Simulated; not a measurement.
# Timings for Ag9: PBE, MP2 and more

Ag9 has 9 atoms, and is taken here with a charge of +1 and with spin multiplicity 1. A run at the MP2/def2-SVP level (279 basis functions) finished in 53 s, on 4 threads of an Arm Neoverse N1, building on an earlier run.

Neighbour distances: Ag–Ag 2.68 to 3.04 Å. Single points, computed with an electronic-structure code. Settings: no search from other starts; core potential; started from an earlier run. Each one ran with 4 threads of an Arm Neoverse N1.
- PBE-D4 (def2-TZVP, 360 functions; also forces): 31 s; energy −1323.19744 hartree, HOMO–LUMO gap 1.37 eV
- r²SCAN-D4 (def2-TZVP, 360 functions): 66 s; energy −1323.51415 hartree, HOMO–LUMO gap 1.50 eV
- B3LYP-D4 (def2-TZVP, 360 functions): 70 s; energy −1323.53379 hartree, HOMO–LUMO gap 2.22 eV
- CAM-B3LYP-D4 (def2-TZVP, 360 functions): 78 s; energy −1322.70571 hartree, HOMO–LUMO gap 4.02 eV
- PBE0-D4 (def2-TZVP, 360 functions): 67 s; energy −1322.99870 hartree, HOMO–LUMO gap 2.48 eV
- MP2 (def2-SVP, 279 functions; no frozen orbitals): 53 s; energy −1318.05151 hartree, correlation energy −3.34023 hartree

No ratio to PBE-D4/def2-TZVP is drawn for the higher levels, since the runs differ in settings.

The MP2/def2-SVP run was launched with `dft run in.yaml --threads 4 --pin off --events-out ev --progress --plain --max-ram 8704MiB`.

Times are wall-clock times, each measured once on a host shared with other jobs, which makes it rough. The program was a development build of December 2026, and later builds may differ in speed. The results hold for the settings shown, and need not be converged.
